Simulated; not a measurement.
# What PBE and RPA@PBE cost for NaCu6

NaCu6 has 7 atoms, and is taken here with a charge of −1 and with spin multiplicity 1. A run at the RPA@PBE/def2-TZVPD level (323 basis functions) finished in 38 s, on 4 threads of an Arm Neoverse V2, building on an earlier run.

Neighbour distances: Cu–Cu 2.37 to 2.65 Å, Na–Cu 2.74 to 3.06 Å. Single points, computed with an electronic-structure code. Settings: def2-TZVPD (323 functions); no search from other starts; started from an earlier run. Each run used 4 threads of an Arm Neoverse V2.

| Method | Energy (hartree) | Correlation energy (hartree) | HOMO–LUMO gap (eV) | Wall time | Notes |
| --- | --- | --- | --- | --- | --- |
| PBE-D4 | −10004.14103 | – | 1.12 | 17 s | also forces |
| r²SCAN-D4 | −10005.56364 | – | 1.25 | 30 s |  |
| HF | −9995.48693 | – | 3.75 | 24 s |  |
| BHLYP-D4 | −10005.23131 | – | 2.92 | 35 s |  |
| PBE0-D4 | −10004.07435 | – | 2.10 | 35 s |  |
| RPA@PBE | −9998.79235 | −3.63375 | – | 38 s | 55 frozen orbitals |

No ratio to PBE-D4 is drawn for the higher levels, since the runs differ in settings.

The RPA@PBE run was launched with `dft run in.yaml --threads 4 --pin off --events-out ev --progress --plain --max-ram 4787MiB`.

Each time is the wall time of a single run on a shared host, where other jobs can slow it. The program was a development build of December 2026, and later builds may differ in speed. Results belong to these settings; their convergence is not shown here.
